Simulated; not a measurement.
# Timings for C3H2: PBE, CCSD(T) and more

C3H2 has 5 atoms, and is taken here with a charge of +1 and with spin multiplicity 2. A run at the CCSD(T)/def2-TZVPP level (121 basis functions) finished in 1.8 s, on 4 threads of an AMD EPYC 9B45 (Zen 5), building on an earlier run. Every run below took under ten seconds.

Neighbour distances: C–C 1.32 to 1.42 Å, C–H 1.08 Å. Single points, computed with an electronic-structure code. Settings: unrestricted. Hardware for each run: 4 threads of an AMD EPYC 9B45 (Zen 5).
- PBE-D4 (def2-TZVP, 105 functions; no search from other starts; started from an earlier run): 0.35 s; energy −114.90211 hartree
- r²SCAN-D4 (def2-TZVP, 105 functions; no search from other starts; started from an earlier run): 0.50 s; energy −114.98451 hartree
- PBE0-D4 (def2-TZVP, 105 functions): 0.35 s; energy −114.91149 hartree
- CCSD(T) (def2-TZVPP, 121 functions; 3 frozen orbitals; no search from other starts; started from an earlier run): 1.8 s; energy −114.79390 hartree, correlation energy −0.43116 hartree

No ratio to PBE-D4/def2-TZVP is drawn for r²SCAN-D4/def2-TZVP, PBE0-D4/def2-TZVP or CCSD(T)/def2-TZVPP, because of different settings or a start from an earlier run.

The CCSD(T)/def2-TZVPP run was launched with `dft run in.yaml --threads 4 --pin off --events-out ev --progress --plain --max-ram 3916MiB`.

Times are wall-clock times, each measured once on a shared host, where other jobs can slow it. The times of the program are those of a development build of December 2026. Unless noted, its times include a search for a lower state from other starts. Results belong to these settings; their convergence is not shown here.
